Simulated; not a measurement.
Cd16TeSe15: results and run times by method

The system is a periodic cell of composition Cd16TeSe15. A run at the HSE06 level (64 atoms, 1×1×1 k mesh) finished in 54 s, on one NVIDIA GB200 GPU and 8 threads of an Arm Neoverse V2. Every run below took under a minute.

Cell: 64 atoms, space group Cmm2, edges of 12.214 Å, angles of 90°, 28.47 Å³ per atom. Single point with forces, populations and analysis of states, run with an electronic-structure code. Settings: plane waves to 420 eV with PAW; a 1×1×1 k mesh; no spin polarisation. HSE06 took 54 s on one NVIDIA GB200 GPU and 8 threads of an Arm Neoverse V2. Result: gap 1.50 eV, largest force 0.037 eV/Å.

Starting cell: 64 atoms, edges of 12.209 Å, angles of 90°, 28.44 Å³ per atom. Relaxation of the atoms and part of the cell, computed with an electronic-structure code. Further output: populations. Settings: plane waves to 420 eV with PAW; a 1×1×1 shifted k mesh; no spin polarisation; symmetry off. PBEsol took 7.2 s on one NVIDIA GB200 GPU and 8 threads of an Arm Neoverse V2. Result: relaxed volume 28.47 Å³/atom, gap 1.60 eV.

The HSE06 run was launched with:
    dft run in.yaml --threads 8 --pin off --max-ram 118750MiB --runs-dir r --events-out ev --progress --plain --backend cuda --devices 0, --max-vram 170GiB

Each time is the wall time of a single run on a host shared with other jobs, which makes it rough. Other jobs may have used the GPU too. The program was a development build of December 2026, and later builds may differ in speed. Gaps are read on the k mesh, which can miss the band edges. The results hold for the settings shown, and need not be converged.
